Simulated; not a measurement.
Mo3Se5: results and run times by method

Mo3Se5 has 8 atoms, and is taken here as neutral and with spin multiplicity 1. A run at the MP2/def2-SVP level (253 basis functions) needed 2.5 min, on 6 threads of an Intel Xeon at 2.5 GHz, building on an earlier run.

Neighbour distances: Mo–Mo 2.26 to 2.72 Å, Mo–Se 2.28 to 2.54 Å. Single points, computed with an electronic-structure code. Settings: no search from other starts. Hardware for each run: 6 threads of an Intel Xeon at 2.5 GHz.

Method     Basis                      Energy (hartree)  Correlation energy (hartree)  HOMO–LUMO gap (eV)  Dipole (D)  Wall time  Notes
PBE-D4     def2-SVP (253 functions)   −12209.63878      –                             0.96                –           9.5 s      core potential; started from an earlier run
r²SCAN-D4  def2-TZVP (360 functions)  −12212.89229      –                             1.20                –           35 s       core potential; started from an earlier run
HF         STO-3G (171 functions)     −23676.07038      –                             –                   4.42        44 s       also forces
B3LYP-D4   def2-TZVP (360 functions)  −12213.05019      –                             2.25                –           49 s       core potential; started from an earlier run
PBE0-D4    def2-SVP (253 functions)   −12209.82184      –                             2.61                –           23 s       core potential; started from an earlier run
PBE-QIDH   STO-3G (171 functions)     −23684.66422      –                             –                   –           25 s       87 frozen orbitals
MP2        def2-SVP (253 functions)   −12203.06680      −2.67021                      –                   –           2.5 min    45 frozen orbitals; core potential; started from an earlier run

No ratio to PBE-D4/def2-SVP is drawn for the higher levels, because of different settings or a start from an earlier run.

The MP2/def2-SVP run was launched with:
    dft run in.yaml --threads 6 --pin off --events-out ev --progress --plain --max-ram 7833MiB

Each time is the wall time of a single run on a host shared with other jobs, which makes it rough. The program was a development build of December 2026, and later builds may differ in speed. The results hold for the settings shown, and need not be converged.
